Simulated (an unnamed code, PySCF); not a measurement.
How long does CCSD(T) take for C5H4F2Se?

C5H4F2Se (SMILES FC(F)c1cc[se]c1) has 12 atoms, and is taken here as neutral and with spin multiplicity 1. A run at the CCSD(T)/def2-SVP level (150 basis functions) finished in 49 s in the unnamed code, on 4 threads of an Arm Neoverse V2.

Neighbour distances: C–Se 1.86 Å, C–F 1.36 Å, C–C 1.37 to 1.49 Å, C–H 1.09 to 1.10 Å. Single points, run with the unnamed code. Hardware for each run: 4 threads of an Arm Neoverse V2.

Method   Basis                       Energy (hartree)  Correlation energy (hartree)  Wall time  Notes
MP2      def2-TZVPP (321 functions)  −2792.08307       −1.56361                      9.6 s      16 frozen orbitals
CCSD(T)  def2-SVP (150 functions)    −2791.08834       −1.33053                      49 s       16 frozen orbitals

No cost ratio is given, since the runs differ in settings.

Another geometry was used too. Neighbour distances: C–Se 1.84 to 1.85 Å, C–F 1.36 Å, C–C 1.36 to 1.50 Å, C–H 1.07 to 1.10 Å. TDDFT calculation with polarisability and fields on a grid, run with PySCF 2.14.0 (with in-house routines). Settings: def2-SVPD (219 functions); density fitting; PBE0 (6 singlets and 2 triplets). Result: lowest singlet excitation 5.43 eV, HOMO–LUMO gap 6.10 eV.

Neighbour distances: C–Se 1.84 to 1.85 Å, C–F 1.36 Å, C–C 1.36 to 1.50 Å, C–H 1.07 to 1.10 Å. Single point, run with the unnamed code. Settings: def2-SVP (150 functions); no search from other starts. r²SCAN-D4 took 2.0 s on 4 threads of an Arm Neoverse V2. Result: energy −2793.37073 hartree.

The CCSD(T)/def2-SVP run was launched with:
    dft run input.yaml --threads 4 --pin off --max-ram 7830MiB --events-out events.jsonl --progress --plain --runs-dir runs

Each time is the wall time of a single run on a host shared with other jobs, which makes it rough. The times of the unnamed code are those of a development build of December 2026. Unless noted, its times include a search for a lower state from other starts. The results hold for the settings shown, and need not be converged.
